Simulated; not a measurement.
# Timings for C5H7BrS: r²SCAN, CCSD(T) and more

C5H7BrS (SMILES CC1(Br)CCC1=S) has 14 atoms, and is taken here as neutral and with spin multiplicity 1. A run at the CCSD(T)/def2-SVP level (155 basis functions) needed 53 s, on 4 threads of an Arm Neoverse V1.

Neighbour distances: C–Br 2.01 Å, C–S 1.62 Å, C–C 1.51 to 1.56 Å, C–H 1.10 to 1.11 Å. Single points, computed with an electronic-structure code. Each one ran with 4 threads of an Arm Neoverse V1.

| Method | Basis | Energy (hartree) | Correlation energy (hartree) | Wall time | Notes |
| --- | --- | --- | --- | --- | --- |
| MP2 | def2-TZVPP (343 functions) | −3164.67775 | −1.28472 | 15 s | 19 frozen orbitals |
| CCSD(T) | def2-SVP (155 functions) | −3163.87703 | −1.14683 | 53 s | 19 frozen orbitals |

No cost ratio is given, since the runs differ in settings.

Another geometry was used too. Neighbour distances: C–Br 1.99 Å, C–S 1.61 Å, C–C 1.50 to 1.54 Å, C–H 1.09 Å. Single point, computed with an electronic-structure code. Settings: def2-SVP (155 functions); no search from other starts. r²SCAN-D4 took 2.6 s on 4 threads of an Arm Neoverse V1. Result: energy −3166.32781 hartree.

The CCSD(T)/def2-SVP run was launched with `dft run input.yaml --threads 4 --pin off --max-ram 7830MiB --events-out events.jsonl --progress --plain --runs-dir runs`.

Times are wall-clock times, each measured once on a host shared with other jobs, which makes it rough. The program was a development build of December 2026, and later builds may differ in speed. Unless noted, its times include a search for a lower state from other starts. The results hold for the settings shown, and need not be converged.
